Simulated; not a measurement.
Si3Cl2 at 2 levels of theory: results, times and hardware

The system is a crystal of composition Si3Cl2. A run at the r²SCAN level (10 atoms, 4×4×6 k mesh) finished in 40 s, on 1 thread of an AMD EPYC 9R45 (Zen 5). Every run below took under five minutes.

Starting cell: 10 atoms, space group C222_1, edges of 7.223, 7.223 and 6.321 Å, angles of 90°, 90° and 116°, 29.64 Å³ per atom. Relaxation of cell and atoms, run with an electronic-structure code. Settings: plane waves to 420 eV with PAW; a 4×4×4 k mesh; no spin polarisation. PBE took 3.5 min on 1 thread of an AMD EPYC 9R45 (Zen 5). Result: relaxed volume 38.60 Å³/atom, gap 1.38 eV.

Another cell: 10 atoms, space group C222_1, edges of 9.445, 9.445 and 5.650 Å, angles of 90°, 90° and 121.6°, 42.93 Å³ per atom. Single point with forces and stress, computed with an electronic-structure code. Settings: plane waves to 500 eV with PAW; a 4×4×6 k mesh; no spin polarisation. r²SCAN took 40 s on 1 thread of an AMD EPYC 9R45 (Zen 5). Result: gap 1.58 eV, pressure −0.8 GPa, largest force 0.279 eV/Å.

The r²SCAN run was launched with:
    dft run input.yaml --threads 1 --pin off --max-ram 2560MiB --backend cpu --events-out ev --progress --plain --runs-dir out

Each time is the wall time of a single run on a shared host, where other jobs can slow it. The program was a development build of December 2026, and later builds may differ in speed. Gaps are read on the k mesh, which can miss the band edges. Results belong to these settings; their convergence is not shown here.
